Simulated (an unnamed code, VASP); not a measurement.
# What PBE cost for AmTe

The system is a crystal of composition AmTe.

Cell: 2 atoms, space group P-6m2, edges of 4.438, 4.438 and 4.331 Å, angles of 90°, 90° and 120°, 36.94 Å³ per atom. Single points with forces, stress and populations, run with VASP 6.6.1. Settings: plane waves to 500 eV with PAW (Am, Te); spin-polarised.

| Method | k mesh | Gap (eV) | Pressure (GPa) | Net moment (μB) | Wall time | Hardware | Notes |
| --- | --- | --- | --- | --- | --- | --- | --- |
| LDA+U | 6×6×4 | 0.03 | −4.5 | 7.00 | 31 s | 1 MPI rank, Intel Xeon Platinum 8488C (Sapphire Rapids) | U = 4 eV on Am |
| PBE | 6×6×6 | none | −3.8 | 7.00 | 90 s | 1 MPI rank, AMD EPYC 9R14 (Zen 4) | also fields on a grid |

No cost ratio is given, since the runs differ in hardware and settings.

Another cell: 2 atoms, space group P-6m2, edges of 4.413, 4.413 and 4.114 Å, angles of 90°, 90° and 120°, 34.70 Å³ per atom. Single point with forces and stress, computed with the unnamed code. Settings: plane waves to 500 eV with PAW; a 10×10×8 k mesh; no spin polarisation; r²SCAN. Result: no gap, pressure −3.3 GPa, largest force 0.038 eV/Å.

The r²SCAN run was launched with `dft run input.yaml --threads 2 --pin off --max-ram 3072MiB --backend cpu --events-out ev --progress --plain --runs-dir out`.

Each time is the wall time of a single run on a host shared with other jobs, which makes it rough. The unnamed code was a development build of December 2026. Gaps are read on the k mesh, which can miss the band edges. Some runs may not have reached the lowest state. The results hold for the settings shown, and need not be converged.
